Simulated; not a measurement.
# AlSi2H5O: results and run times by method

AlSi2H5O (SMILES [SiH2+][Al][O][SiH3]) has 9 atoms, and is taken here with a charge of +1 and with spin multiplicity 2. A run at the CCSD(T)/def2-SVP level (93 basis functions) needed 13 s, on 2 threads of an Intel Xeon at 2.7 GHz.

Neighbour distances: Al–Si 2.39 Å, Si–O 1.71 Å, Al–O 1.64 Å, Si–H 1.48 to 1.49 Å. Single points, run with an electronic-structure code. Settings: unrestricted. Each one ran with 2 threads of an Intel Xeon at 2.7 GHz.
- PBE0 (def2-TZVPD, 214 functions; also forces): 13 s; energy −899.02891 hartree
- MP2 (def2-TZVPP, 227 functions; 16 frozen orbitals): 11 s; energy −897.94573 hartree, correlation energy −0.50731 hartree
- CCSD(T) (def2-SVP, 93 functions; 16 frozen orbitals): 13 s; energy −897.51212 hartree, correlation energy −0.46351 hartree

No ratio to PBE0/def2-TZVPD is drawn for MP2/def2-TZVPP or CCSD(T)/def2-SVP, since the runs differ in settings.

Another geometry was used too. Neighbour distances: Al–Si 2.42 Å, Si–O 1.73 Å, Al–O 1.63 Å, Si–H 1.46 to 1.48 Å. Single point, run with an electronic-structure code. Settings: def2-SVP (93 functions); unrestricted; no search from other starts. r²SCAN-D4 took 3.3 s on 2 threads of an Intel Xeon at 2.7 GHz. Result: energy −898.96720 hartree.

The CCSD(T)/def2-SVP run was launched with `dft run input.yaml --threads 2 --pin off --max-ram 4350MiB --events-out events.jsonl --progress --plain --runs-dir runs`.

Each time is the wall time of a single run on a shared host, where other jobs can slow it. The program was a development build of December 2026, and later builds may differ in speed. Unless noted, its times include a search for a lower state from other starts. The results hold for the settings shown, and need not be converged.
